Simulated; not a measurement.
# CH4N2O at 7 levels of theory: results, times and hardware

CH4N2O has 8 atoms, and is taken here with a charge of +1 and with spin multiplicity 2. A run at the MP2/def2-QZVPP level (348 basis functions) needed 43 s, on 2 threads of an Arm Neoverse V2.

Neighbour distances: C–O 1.36 Å, C–N 1.27 to 1.36 Å, O–H 0.96 Å, N–H 1.00 to 1.01 Å. Single points, computed with an electronic-structure code. Settings: unrestricted. Each one ran with 2 threads of an Arm Neoverse V2.

| Method | Basis | Energy (hartree) | Correlation energy (hartree) | Wall time | Notes |
| --- | --- | --- | --- | --- | --- |
| PBE-D4 | def2-TZVPP (180 functions) | −224.75169 | – | 5.5 s |  |
| r²SCAN-D4 | def2-TZVPP (180 functions) | −224.88527 | – | 12 s |  |
| B3LYP-D4 | def2-TZVPP (180 functions) | −225.00534 | – | 6.5 s |  |
| PBE0-D4 | def2-TZVPP (180 functions) | −224.75103 | – | 6.0 s |  |
| ωB97M-V | def2-TZVPP (180 functions) | −224.91846 | – | 33 s |  |
| B2PLYP | def2-TZVPP (180 functions) | −224.82781 | – | 9.5 s | 4 frozen orbitals |
| MP2 | def2-TZVPP (180 functions) | −224.50498 | −0.74892 | 6.5 s | 4 frozen orbitals |
| MP2 | def2-QZVPP (348 functions) | −224.57060 | −0.80471 | 43 s | 4 frozen orbitals |

No ratio to PBE-D4/def2-TZVPP is drawn for the higher levels, because of different settings or searches for a lower state. ⟨S²⟩ of the unrestricted determinant reaches 0.90, against 0.75 for a pure spin state.

The MP2/def2-QZVPP run was launched with `dft run in.yaml --threads 2 --pin off --events-out ev --progress --plain --max-ram 4352MiB`.

Each time is the wall time of a single run on a host shared with other jobs, which makes it rough. The times of the program are those of a development build of December 2026. Unless noted, its times include a search for a lower state from other starts. The results hold for the settings shown, and need not be converged.
